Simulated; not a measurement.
# Timings for InAl7N8: PBEsol and r²SCAN

The system is a periodic cell of composition InAl7N8. A run at the r²SCAN level (96 atoms, 1×1×1 shifted k mesh) needed 6.3 s, on one NVIDIA H100 GPU and 4 threads of an AMD EPYC 7R13 (Zen 3). Every run below took under a minute.

Cell: 96 atoms, space group Pm, edges of 9.502, 10.964 and 10.156 Å, angles of 90°, 11.02 Å³ per atom. Single point with forces, populations and analysis of states, run with an electronic-structure code. Settings: plane waves to 500 eV with PAW; a 1×1×1 shifted k mesh; no spin polarisation; symmetry off. r²SCAN took 6.3 s on one NVIDIA H100 GPU and 4 threads of an AMD EPYC 7R13 (Zen 3). Result: gap 4.00 eV, largest force 0.155 eV/Å.

Starting cell: 96 atoms, space group P1, edges of 9.494, 10.962 and 10.142 Å, angles of 90°, 11.00 Å³ per atom. Relaxation of the atoms and part of the cell, run with an electronic-structure code. Further output: populations and fields on a grid. Settings: plane waves to 420 eV with PAW; a 1×1×1 shifted k mesh; no spin polarisation; symmetry off. PBEsol took 14 s on one NVIDIA H100 GPU and 4 threads of an AMD EPYC 7R13 (Zen 3). Result: relaxed volume 11.02 Å³/atom, gap 3.52 eV.

The r²SCAN run was launched with `dft run in.yaml --threads 4 --pin off --max-ram 42750MiB --runs-dir r --events-out ev --progress --plain --backend cuda --devices 0, --max-vram 37GiB`.

Each time is the wall time of a single run on a host shared with other jobs, which makes it rough. Other jobs may have used the GPU too. The program was a development build of December 2026, and later builds may differ in speed. Gaps are read on the k mesh, which can miss the band edges. Results belong to these settings; their convergence is not shown here.
